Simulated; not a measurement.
# What PBE and PBE0 cost for C3Ge2

C3Ge2 has 5 atoms, and is taken here with a charge of +1 and with spin multiplicity 2. A run at the PBE0-D4/def2-TZVP level (189 basis functions) finished in 44 s, on 4 threads of an Arm Neoverse V2. Every run below took under a minute.

Neighbour distances: Ge–C 1.79 Å, C–C 1.30 Å. Single points, run with an electronic-structure code. Settings: def2-TZVP (189 functions); unrestricted; no search from other starts. Hardware for each run: 4 threads of an Arm Neoverse V2.

| Method | Energy (hartree) | Wall time | Notes |
| --- | --- | --- | --- |
| PBE-D4 | −4267.19518 | 20 s | started from an earlier run |
| r²SCAN-D4 | −4267.86112 | 26 s | started from an earlier run |
| PBE0-D4 | −4267.28301 | 44 s |  |

No ratio to PBE-D4 is drawn for r²SCAN-D4 or PBE0-D4, because of different settings or a start from an earlier run.

The PBE0-D4 run was launched with `dft run in.yaml --threads 4 --pin off --events-out ev --progress --plain --max-ram 4787MiB`.

Each time is the wall time of a single run on a host shared with other jobs, which makes it rough. The program was a development build of December 2026, and later builds may differ in speed. The results hold for the settings shown, and need not be converged.
